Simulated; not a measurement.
# The cost of calculations on HfSe2

HfSe2 has 3 atoms, and is taken here with a charge of +1 and with spin multiplicity 2. A run at the CCSD(T)/def2-TZVP level (136 basis functions) needed 23 s, on 4 threads of an Arm Neoverse V2, building on an earlier run. Every run below took under a minute.

Neighbour distances: Hf–Se 2.43 Å, Se–Se 2.40 Å. Single points, run with an electronic-structure code. Settings: def2-TZVP (136 functions); unrestricted; no search from other starts; core potential; started from an earlier run. Each run used 4 threads of an Arm Neoverse V2.

| Method | Energy (hartree) | Correlation energy (hartree) | Wall time | Notes |
| --- | --- | --- | --- | --- |
| PBE-D4 | −4850.20575 | – | 3.2 s | also forces |
| r²SCAN-D4 | −4850.89305 | – | 9.5 s |  |
| PBE0-D4 | −4850.31464 | – | 3.5 s |  |
| r²SCAN0-D4 | −4850.83001 | – | 10 s |  |
| ωB97X-V | −4850.40035 | – | 17 s |  |
| CCSD(T) | −4847.76027 | −0.80565 | 23 s | 18 frozen orbitals |

No ratio to PBE-D4 is drawn for the higher levels, since the runs differ in settings.

The CCSD(T) run was launched with `dft run in.yaml --threads 4 --pin off --events-out ev --progress --plain --max-ram 3916MiB`.

Times are wall-clock times, each measured once on a shared host, where other jobs can slow it. The program was a development build of December 2026, and later builds may differ in speed. Results belong to these settings; their convergence is not shown here.
